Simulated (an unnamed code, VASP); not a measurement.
Ga4BiSb3: results and run times by method

The system is a crystal of composition Ga4BiSb3. A run at the HSE06 level (8 atoms, 2×2×2 k mesh) needed 52 s in the unnamed code, on one NVIDIA H100 GPU and 2 threads of an AMD EPYC 7R13 (Zen 3).

Cell: 8 atoms, space group P-43m, edges of 6.190 Å, angles of 90°, 29.64 Å³ per atom. Single points with forces, stress and bands on a path, run with the unnamed code. Settings: no spin polarisation.

Method  Basis        k mesh  Gap (eV)  Pressure (GPa)  Largest force (eV/Å)  Wall time  Hardware                                            Notes
PBE     PAW, 420 eV  4×4×4   none      1.9             0.016                 20 s       2 threads, AMD EPYC 7R13 (Zen 3)                    also fields on a grid
r²SCAN  PAW, 500 eV  4×4×4   none      0.0             0.000                 12 s       2 threads, AMD EPYC 7R13 (Zen 3)
HSE06   PAW, 420 eV  2×2×2   0.26      0.1             0.038                 52 s       1 × NVIDIA H100 + 2 threads, AMD EPYC 7R13 (Zen 3)

No ratio to PBE is drawn for r²SCAN or HSE06, since the runs differ in hardware or settings.

Starting cell: 8 atoms, space group P-43m, edges of 6.275 Å, angles of 90°, 30.88 Å³ per atom. Relaxation of cell and atoms, computed with VASP 6.6.1. Settings: plane waves to 550 eV with PAW (Bi_d, Ga_d, Sb); a 4×4×4 k mesh; no spin polarisation; r²SCAN. Result: relaxed volume 29.65 Å³/atom, no gap.

r²SCAN includes a first relaxation with PBE.

Each step of the r²SCAN (VASP) run was launched with:
    mpirun -np 1 vasp_std > vasp.out

Each time is the wall time of a single run on a shared host, where other jobs can slow it. Other jobs may have used the GPU too. The times of the unnamed code are those of a development build of December 2026. Gaps are read on the k mesh, which can miss the band edges. The results hold for the settings shown, and need not be converged.
